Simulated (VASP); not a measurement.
# What PBE and r²SCAN cost for VSi24C23

The system is a supercell of composition VSi24C23 with a charge of +1 per cell. A run at the r²SCAN level (48 atoms, 4×4×2 k mesh) finished in 26 min in VASP, with 4 MPI ranks on an Intel Xeon Platinum 8375C (Ice Lake).

Cell: 48 atoms, edges of 6.190, 6.190 and 15.170 Å, angles of 90°, 90° and 120°, 10.49 Å³ per atom. Single points with forces and stress, computed with VASP 6.6.1. Settings: a 4×4×2 k mesh; no spin polarisation.
- PBE (plane waves to 520 eV with PAW (C, Si, V_sv); also fields on a grid): 16 min with 1 MPI rank on an Intel Xeon (Emerald Rapids); no gap, largest force 0.043 eV/Å
- r²SCAN (plane waves to 580 eV with PAW (C, Si, V_sv); also field gradients): 26 min with 4 MPI ranks on an Intel Xeon Platinum 8375C (Ice Lake); no gap, largest force 0.411 eV/Å

No cost ratio is given, since the runs differ in hardware and settings. The time of r²SCAN includes a first step with PBE, which took 7.3 min.

Each step of the r²SCAN run was launched with `mpirun -np 4 vasp_std > vasp.out`.

Times are wall-clock times, each measured once on a host shared with other jobs, which makes it rough. The results hold for the settings shown, and need not be converged.
